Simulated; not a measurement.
# Timings for Na4Hg3Al: PBE and r²SCAN

The system is a periodic cell of composition Na4Hg3Al. A run at the r²SCAN level (8 atoms, 6×6×8 k mesh) took 80 s, on 1 thread of an Arm Neoverse V2.

Cell: 8 atoms, edges of 6.529, 6.529 and 4.744 Å, angles of 90°, 25.28 Å³ per atom. Single points with forces and stress, run with an electronic-structure code. Settings: a 6×6×8 k mesh; no spin polarisation. Each run used 1 thread of an Arm Neoverse V2.
- PBE (plane waves to 420 eV with PAW; also bands on a path, DOS, Bader charges, populations and fields on a grid): 5.0 min; no gap, pressure 0.0 GPa, largest force 0.010 eV/Å
- r²SCAN (plane waves to 500 eV with PAW): 80 s; no gap, pressure −1.0 GPa, largest force 0.025 eV/Å

No cost ratio is given, since the runs differ in settings.

The r²SCAN run was launched with `dft run input.yaml --threads 1 --pin off --max-ram 2560MiB --backend cpu --events-out ev --progress --plain --runs-dir out`.

Times are wall-clock times, each measured once on a shared host, where other jobs can slow it. The times of the program are those of a development build of December 2026. Results belong to these settings; their convergence is not shown here.
